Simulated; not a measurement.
C2H6B2Se: results and run times by method

C2H6B2Se has 11 atoms, and is taken here with a charge of −1 and with spin multiplicity 2. A run at the ωB97/STO-3G level (44 basis functions) took 2.5 s, on 4 threads of an Arm Neoverse V2. Every run below took under ten seconds.

Neighbour distances include: C–Se 1.97 Å, B–Se 1.97 to 2.28 Å, B–C 1.57 to 1.58 Å, B–B 1.66 Å. The geometry need not be a minimum. Single point, computed with an electronic-structure code. Settings: STO-3G (44 functions); unrestricted. ωB97 took 2.5 s on 4 threads of an Arm Neoverse V2. Result: energy −2502.81653 hartree.

Another geometry was used too. Neighbour distances include: C–Se 2.24 Å, B–Se 2.19 Å, B–C 1.76 Å, B–B 1.85 Å. The geometry need not be a minimum. Single point with forces, computed with an electronic-structure code. Settings: STO-3G (44 functions); unrestricted. revPBE0-D4 took 2.9 s on 4 threads of an Arm Neoverse V2. Result: energy −2502.52771 hartree.

The ωB97 run was launched with:
    dft run in.yaml --threads 4 --pin off --events-out ev --progress --plain --max-ram 10444MiB

Each time is the wall time of a single run on a host shared with other jobs, which makes it rough. The program was a development build of December 2026, and later builds may differ in speed. Unless noted, its times include a search for a lower state from other starts. Results belong to these settings; their convergence is not shown here.
